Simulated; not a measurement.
# The cost of calculations on C4H5NSe

C4H5NSe (SMILES Cc1c[se]cn1) has 11 atoms, and is taken here as neutral and with spin multiplicity 1. A run at the CCSD(T)/def2-SVP level (127 basis functions) took 41 s, on 2 threads of an Intel Xeon at 2.7 GHz.

Neighbour distances: C–Se 1.87 to 1.89 Å, C–N 1.29 to 1.38 Å, C–C 1.37 to 1.50 Å, C–H 1.09 to 1.10 Å. Single points, computed with an electronic-structure code. Hardware for each run: 2 threads of an Intel Xeon at 2.7 GHz.
- PBE0 (def2-SVPD, 181 functions; also forces): 9.6 s; energy −2610.76260 hartree, HOMO–LUMO gap 5.92 eV, dipole 1.21 D
- MP2 (def2-TZVPP, 273 functions; 14 frozen orbitals): 22 s; energy −2609.85062 hartree, correlation energy −1.12372 hartree
- CCSD(T) (def2-SVP, 127 functions; 14 frozen orbitals): 41 s; energy −2609.19660 hartree, correlation energy −1.00311 hartree

No ratio to PBE0/def2-SVPD is drawn for MP2/def2-TZVPP or CCSD(T)/def2-SVP, since the runs differ in settings.

Another geometry was used too. Neighbour distances: C–Se 1.85 to 1.88 Å, C–N 1.28 to 1.36 Å, C–C 1.37 to 1.49 Å, C–H 1.08 to 1.09 Å. Single point, run with an electronic-structure code. Settings: def2-SVP (127 functions); no search from other starts. r²SCAN-D4 took 2.3 s on 2 threads of an Intel Xeon at 2.7 GHz. Result: energy −2611.15136 hartree.

The CCSD(T)/def2-SVP run was launched with `dft run input.yaml --threads 2 --pin off --max-ram 4350MiB --events-out events.jsonl --progress --plain --runs-dir runs`.

Each time is the wall time of a single run on a host shared with other jobs, which makes it rough. The times of the program are those of a development build of December 2026. Unless noted, its times include a search for a lower state from other starts. The results hold for the settings shown, and need not be converged.
